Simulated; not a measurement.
# How long does r²SCAN take for PdAuCl3?

The system is a crystal of composition PdAuCl3. A relaxation of cell and atoms at the r²SCAN+rVV10 level (10 atoms, 4×4×4 k mesh) finished in 2.1 min, on 4 threads of an Intel Xeon Platinum 8259CL (Cascade Lake).

Starting cell: 10 atoms, space group R-3, edges of 6.872 Å, angles of 55.6°, 20.61 Å³ per atom. Relaxation of cell and atoms, run with an electronic-structure code. Settings: plane waves to 500 eV with PAW; a 4×4×4 k mesh; no spin polarisation. r²SCAN+rVV10 took 2.1 min on 4 threads of an Intel Xeon Platinum 8259CL (Cascade Lake). Result: relaxed volume 21.07 Å³/atom, no gap.

Starting cell: 10 atoms, space group R-3, edges of 7.560 Å, angles of 53°, 25.57 Å³ per atom. Relaxation of cell and atoms, computed with an electronic-structure code. Settings: plane waves to 420 eV with PAW; a 4×4×4 k mesh; no spin polarisation. PBEsol took 40 s on 4 threads of an Intel Xeon Platinum 8259CL (Cascade Lake). Result: relaxed volume 20.61 Å³/atom, no gap.

The r²SCAN+rVV10 run was launched with `dft run input.yaml --threads 4 --pin off --max-ram 4608MiB --backend cpu --events-out ev --progress --plain --runs-dir out`.

Each time is the wall time of a single run on a shared host, where other jobs can slow it. The program was a development build of December 2026, and later builds may differ in speed. The results hold for the settings shown, and need not be converged.
